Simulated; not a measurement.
# C7H10O at 3 levels of theory: results, times and hardware

C7H10O (SMILES C#CCC(C)C(=C)O) has 18 atoms, and is taken here as neutral and with spin multiplicity 1. A run at the CCSD(T)/def2-SVP level (162 basis functions) took 3.0 min, on 2 threads of an Intel Xeon at 2.5 GHz (Skylake/Cascade Lake).

Neighbour distances: C–O 1.36 Å, C–C 1.21 to 1.55 Å, O–H 0.97 Å, C–H 1.07 to 1.10 Å. Single points, run with an electronic-structure code. Each one ran with 2 threads of an Intel Xeon at 2.5 GHz (Skylake/Cascade Lake).
- MP2 (def2-TZVPP, 388 functions; 8 frozen orbitals): 67 s; energy −347.19212 hartree, correlation energy −1.38276 hartree
- CCSD(T) (def2-SVP, 162 functions; 8 frozen orbitals): 3.0 min; energy −346.66140 hartree, correlation energy −1.24119 hartree

No cost ratio is given, since the runs differ in settings.

Another geometry was used too. Neighbour distances: C–O 1.36 Å, C–C 1.20 to 1.54 Å, O–H 0.96 Å, C–H 1.05 to 1.09 Å. Single point, computed with an electronic-structure code. Settings: def2-SVP (162 functions); no search from other starts. r²SCAN-D4 took 9.7 s on 2 threads of an Intel Xeon at 2.5 GHz (Skylake/Cascade Lake). Result: energy −347.43371 hartree, HOMO–LUMO gap 5.79 eV.

The CCSD(T)/def2-SVP run was launched with `dft run input.yaml --threads 2 --pin off --max-ram 5220MiB --events-out events.jsonl --progress --plain --runs-dir runs`.

Each time is the wall time of a single run on a shared host, where other jobs can slow it. The times of the program are those of a development build of December 2026. Unless noted, its times include a search for a lower state from other starts. Results belong to these settings; their convergence is not shown here.
